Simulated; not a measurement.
# What PBE and PBE0 cost for Al13As13H30

Al13As13H30 has 56 atoms, and is taken here with a charge of −1 and with spin multiplicity 2. A run at the PBE0-D4/def2-TZVP level (1285 basis functions) took 43 s, on one NVIDIA H100 GPU and 11 threads of an AMD EPYC 7R13 (Zen 3). Every run below took under a minute.

Neighbour distances: Al–As 2.43 to 2.53 Å, As–H 1.51 Å, Al–H 1.59 to 1.60 Å. Single points, computed with an electronic-structure code. Settings: def2-TZVP (1285 functions); unrestricted; no search from other starts; density fitting. Each run used one NVIDIA H100 GPU and 11 threads of an AMD EPYC 7R13 (Zen 3).
- PBE-D4 (started from an earlier run): 20 s; energy −32230.96449 hartree
- B97M-V (started from an earlier run): 44 s; energy −32230.93683 hartree
- PBE0-D4: 43 s; energy −32232.16076 hartree

No ratio to PBE-D4 is drawn for B97M-V or PBE0-D4, because of different settings or a start from an earlier run. The highest filled level lies above zero in at least one run, where the extra charge is then held only by the finite basis.

The PBE0-D4 run was launched with `dft run in.yaml --threads 11 --pin off --events-out ev --progress --plain --max-ram 174080MiB --backend cuda --devices 0, --max-vram 75GiB`.

Times are wall-clock times, each measured once on a shared host, where other jobs can slow it. The program was a development build of December 2026, and later builds may differ in speed. The results hold for the settings shown, and need not be converged.
